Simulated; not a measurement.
Timings for SbSe5: PBE and r²SCAN

The system is a crystal of composition SbSe5. A run at the r²SCAN level (6 atoms, 12×12×4 k mesh) finished in 53 s, on 1 thread of an AMD EPYC 7R43 (Zen 3). Every run below took under five minutes.

Cell: 6 atoms, space group P-3m1, edges of 3.826, 3.826 and 13.277 Å, angles of 90°, 90° and 120°, 28.06 Å³ per atom. Single points with forces and stress, run with an electronic-structure code. Settings: a 12×12×4 k mesh; no spin polarisation. Each one ran with 1 thread of an AMD EPYC 7R43 (Zen 3).

Method  Basis        Gap (eV)  Pressure (GPa)  Largest force (eV/Å)  Wall time  Notes
PBE     PAW, 420 eV  none      0.0             0.000                 2.3 min    also bands on a path, DOS, Bader charges and populations
r²SCAN  PAW, 500 eV  none      −1.3            0.196                 53 s

No cost ratio is given, since the runs differ in settings.

The r²SCAN run was launched with:
    dft run input.yaml --threads 1 --pin off --max-ram 2560MiB --backend cpu --events-out ev --progress --plain --runs-dir out

Each time is the wall time of a single run on a shared host, where other jobs can slow it. The times of the program are those of a development build of December 2026. Results belong to these settings; their convergence is not shown here.
